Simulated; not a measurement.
# What PBE and r²SCAN cost for Ni2Ge

The system is a crystal of composition Ni2Ge. A run at the r²SCAN level (9 atoms, 6×6×10 k mesh) finished in 2.4 min, on 1 thread of an Arm Neoverse V1. Every run below took under ten minutes.

Cell: 9 atoms, space group P-62m, edges of 6.592, 6.592 and 2.892 Å, angles of 90°, 90° and 120°, 12.09 Å³ per atom. Single points with forces and stress, computed with an electronic-structure code. Settings: a 6×6×10 k mesh; no spin polarisation. Each run used 1 thread of an Arm Neoverse V1.

| Method | Basis | Gap (eV) | Pressure (GPa) | Largest force (eV/Å) | Wall time | Notes |
| --- | --- | --- | --- | --- | --- | --- |
| PBE | PAW, 420 eV | none | 0.0 | 0.003 | 6.1 min | also bands on a path, DOS, Bader charges, populations and fields on a grid |
| r²SCAN | PAW, 500 eV | none | −6.5 | 0.017 | 2.4 min |  |

No cost ratio is given, since the runs differ in settings.

The r²SCAN run was launched with `dft run input.yaml --threads 1 --pin off --max-ram 2560MiB --backend cpu --events-out ev --progress --plain --runs-dir out`.

Each time is the wall time of a single run on a host shared with other jobs, which makes it rough. The times of the program are those of a development build of December 2026. Results belong to these settings; their convergence is not shown here.
